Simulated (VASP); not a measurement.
# Fe3AlB: results and run times by method

The system is a crystal of composition Fe3AlB. A relaxation of cell and atoms at the r²SCAN level (5 atoms, 7×7×7 k mesh) took 7.1 min in VASP, with 1 MPI rank on an AMD EPYC (Zen 5).

Starting cell: 5 atoms, space group Pm-3m, edges of 3.822 Å, angles of 90°, 11.17 Å³ per atom. Relaxations of cell and atoms, run with VASP 6.6.1. Further output: populations. Settings: plane waves to 600 eV with PAW (Al, B, Fe); spin-polarised. Hardware for each run: 1 MPI rank on an AMD EPYC (Zen 5).
- LDA (6×6×6 mesh): 2.5 min; relaxed volume 10.31 Å³/atom, no gap, net moment 2.79 μB
- RPBE (6×6×6 mesh): 97 s; relaxed volume 11.38 Å³/atom, no gap, net moment 4.19 μB
- r²SCAN (7×7×7 mesh): 7.1 min; relaxed volume 11.44 Å³/atom, no gap, net moment 6.25 μB

No ratio to LDA is drawn for r²SCAN, since the runs differ in settings. The time of r²SCAN includes a first step with PBE, which took 36 s.

Each step of the r²SCAN run was launched with `mpirun -np 1 vasp_std > vasp.out`.

Times are wall-clock times, each measured once on a shared host, where other jobs can slow it. The results hold for the settings shown, and need not be converged.
